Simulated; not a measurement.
# How long does r²SCAN take for C2HOSe?

C2HOSe (SMILES OC#C[Se-]) has 5 atoms, and is taken here with a charge of −1 and with spin multiplicity 1. A run at the r²SCAN-D4/def2-SVPD level (112 basis functions) needed 2.9 s, on 2 threads of an Intel Xeon at 2.5 GHz (Skylake/Cascade Lake).

Neighbour distances: C–Se 1.80 Å, C–O 1.35 Å, C–C 1.20 Å, O–H 0.96 Å. Single points, run with an electronic-structure code. Each one ran with 2 threads of an Intel Xeon at 2.5 GHz (Skylake/Cascade Lake).
- r²SCAN-D4 (def2-SVPD, 112 functions; no search from other starts): 2.9 s; energy −2553.06974 hartree, HOMO–LUMO gap 2.66 eV
- HF (STO-3G, 34 functions): 0.46 s; energy −2522.58108 hartree

No cost ratio is given, since the runs differ in settings. The highest filled level lies above zero in at least one run, where the extra charge is then held only by the finite basis.

The r²SCAN-D4/def2-SVPD run was launched with `dft run input.yaml --threads 2 --pin off --max-ram 4350MiB --events-out events.jsonl --progress --plain --runs-dir runs`.

Times are wall-clock times, each measured once on a host shared with other jobs, which makes it rough. The program was a development build of December 2026, and later builds may differ in speed. Unless noted, its times include a search for a lower state from other starts. The results hold for the settings shown, and need not be converged.
